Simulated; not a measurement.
# CH5Cl2FGeSi at 2 levels of theory: results, times and hardware

CH5Cl2FGeSi (SMILES [CH3][Ge]([Cl])([Cl])[SiH2]F) has 11 atoms, and is taken here as neutral and with spin multiplicity 1. A run at the r²SCAN-D4/def2-SVP level (139 basis functions) needed 1.8 s, on 2 threads of an AMD EPYC 9R45 (Zen 5). Every run below took under ten seconds.

Neighbour distances include: Ge–Cl 2.15 Å, Ge–Si 2.39 Å, Ge–C 2.01 Å, Si–F 1.61 Å. Single points, run with an electronic-structure code. Each one ran with 2 threads of an AMD EPYC 9R45 (Zen 5).

| Method | Basis | Energy (hartree) | Wall time | Notes |
| --- | --- | --- | --- | --- |
| r²SCAN-D4 | def2-SVP (139 functions) | −3427.10644 | 1.8 s | no search from other starts |
| HF | STO-3G (60 functions) | −3385.05502 | 0.34 s |  |

No cost ratio is given, since the runs differ in settings.

The r²SCAN-D4/def2-SVP run was launched with `dft run input.yaml --threads 2 --pin off --max-ram 4350MiB --events-out events.jsonl --progress --plain --runs-dir runs`.

Times are wall-clock times, each measured once on a shared host, where other jobs can slow it. The program was a development build of December 2026, and later builds may differ in speed. Unless noted, its times include a search for a lower state from other starts. Results belong to these settings; their convergence is not shown here.
